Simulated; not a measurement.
# The cost of calculations on AlSiH3O

AlSiH3O has 6 atoms, and is taken here as neutral and with spin multiplicity 1. A run at the CCSD(T)/def2-TZVPP level (157 basis functions) needed 14 s, on 2 threads of an Arm Neoverse V2. Every run below took under a minute.

Neighbour distances include: Al–Si 2.44 Å, Si–O 1.66 Å, Si–H 1.50 Å, Al–H 1.61 Å. Single points, run with an electronic-structure code. Settings: def2-TZVPP (157 functions). Each run used 2 threads of an Arm Neoverse V2.

| Method | Energy (hartree) | Correlation energy (hartree) | HOMO–LUMO gap (eV) | Wall time | Notes |
| --- | --- | --- | --- | --- | --- |
| PBE-D4 | −608.60578 | – | – | 1.2 s |  |
| r²SCAN-D4 | −608.87138 | – | – | 3.0 s |  |
| B3LYP-D4 | −609.01981 | – | – | 1.8 s |  |
| PBE0-D4 | −608.64801 | – | 3.11 | 1.7 s |  |
| ωB97M-V | −608.89580 | – | – | 6.5 s |  |
| CCSD(T) | −607.95110 | −0.48351 | – | 14 s | 11 frozen orbitals |

With matching settings and hardware, r²SCAN-D4 took about 2.4 times as long as PBE-D4, ωB97M-V about 5.2 times and CCSD(T) about 11 times.

The CCSD(T) run was launched with `dft run in.yaml --threads 2 --pin off --events-out ev --progress --plain --max-ram 4352MiB`.

Each time is the wall time of a single run on a shared host, where other jobs can slow it. The times of the program are those of a development build of December 2026. Unless noted, its times include a search for a lower state from other starts. Results belong to these settings; their convergence is not shown here.
